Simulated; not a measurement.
GeNH5Cl2 at 2 levels of theory: results, times and hardware

GeNH5Cl2 has 9 atoms, and is taken here as neutral and with spin multiplicity 1. A geometry optimisation at the PBE0-D4/def2-SVP level (107 basis functions) needed 28 s, on 2 threads of an Arm Neoverse V2. Every run below took under a minute.

Neighbour distances at the start: Ge–Cl 2.15 to 2.16 Å, Ge–H 1.53 to 1.54 Å, N–H 1.02 to 1.03 Å. No bond of normal length joins GeH2Cl2 and NH3, which come within 1.87 Å. Geometry optimisation, computed with an electronic-structure code. Settings: def2-SVP (107 functions). PBE0-D4 took 28 s on 2 threads of an Arm Neoverse V2. Result: energy −3054.01950 hartree, dipole 3.28 D.

Neighbour distances at the start: Ge–Cl 2.17 Å, Ge–H 1.54 Å, N–H 1.02 to 1.03 Å. No bond of normal length joins GeH2Cl2 and NH3, which come within 1.87 Å. Geometry optimisation, computed with an electronic-structure code. Settings: def2-SVP (107 functions). B3LYP-D4 took 38 s on 2 threads of an Arm Neoverse V1. Result: energy −3054.72900 hartree, dipole 3.22 D.

The PBE0-D4 run was launched with:
    dft run input.yaml --threads 2 --pin off --max-ram 3072MiB --backend cpu --events-out ev --progress --plain --runs-dir out

Times are wall-clock times, each measured once on a host shared with other jobs, which makes it rough. The times of the program are those of a development build of December 2026. Unless noted, its times include a search for a lower state from other starts. Results belong to these settings; their convergence is not shown here.
